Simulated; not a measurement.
What PBE and B3LYP cost for C2H6CuN2O2

C2H6CuN2O2 has 13 atoms, and is taken here with a charge of +1 and with spin multiplicity 1. A run at the B3LYP-D4/def2-TZVP level (267 basis functions) needed 8.5 s, on 4 threads of an Arm Neoverse V1, building on an earlier run.

Neighbour distances include: Cu–O 1.82 Å, Cu–N 1.95 Å, C–N 1.31 Å, C–C 1.44 Å. Single points, run with an electronic-structure code. Settings: def2-TZVP (267 functions); no search from other starts. Hardware for each run: 4 threads of an Arm Neoverse V1.

Method    Energy (hartree)  HOMO–LUMO gap (eV)  Wall time  Notes
PBE-D4    −1979.55310       0.87                5.5 s      started from an earlier run
B3LYP-D4  −1980.20701       2.95                8.5 s      started from an earlier run
PBE0-D4   −1979.51398       3.43                9.0 s

No ratio to PBE-D4 is drawn for B3LYP-D4 or PBE0-D4, because of different settings or a start from an earlier run.

The B3LYP-D4 run was launched with:
    dft run in.yaml --threads 4 --pin off --events-out ev --progress --plain --max-ram 4787MiB

Times are wall-clock times, each measured once on a shared host, where other jobs can slow it. The program was a development build of December 2026, and later builds may differ in speed. Results belong to these settings; their convergence is not shown here.
